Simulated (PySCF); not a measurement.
# How long does PBE0 take for C6H12O2?

C6H12O2 (SMILES CC(C)C(C)C(=O)O) has 20 atoms, and is taken here as neutral and with spin multiplicity 1. An NMR calculation at the PBE0/cc-pVDZ level (172 basis functions) finished in 25 s in PySCF, on 1 thread of an Arm Neoverse V1. Every run below took under five minutes.

Neighbour distances: C–O 1.20 to 1.34 Å, C–C 1.51 to 1.55 Å, O–H 0.97 Å, C–H 1.09 to 1.10 Å. NMR calculations, computed with PySCF 2.14.0 (with in-house routines). Settings: density fitting. Each run used 1 thread of an Arm Neoverse V1.
- PBE0 (cc-pVDZ, 172 functions; also field gradients): 25 s; mean C shielding 146.7 ppm, mean H shielding 30.13 ppm, HOMO–LUMO gap 8.18 eV
- mPW1PW91 (def2-SVP, 172 functions): 28 s; mean C shielding 144.8 ppm, mean H shielding 30.26 ppm, HOMO–LUMO gap 8.22 eV
- ωB97X (pcSseg-1, 196 functions; also field gradients): 65 s; mean C shielding 135.8 ppm, mean H shielding 30.10 ppm, HOMO–LUMO gap 12.99 eV

No ratio to PBE0/cc-pVDZ is drawn for mPW1PW91/def2-SVP or ωB97X/pcSseg-1, since the runs differ in settings.

Times are wall-clock times, each measured once on a shared host, where other jobs can slow it. The results hold for the settings shown, and need not be converged.
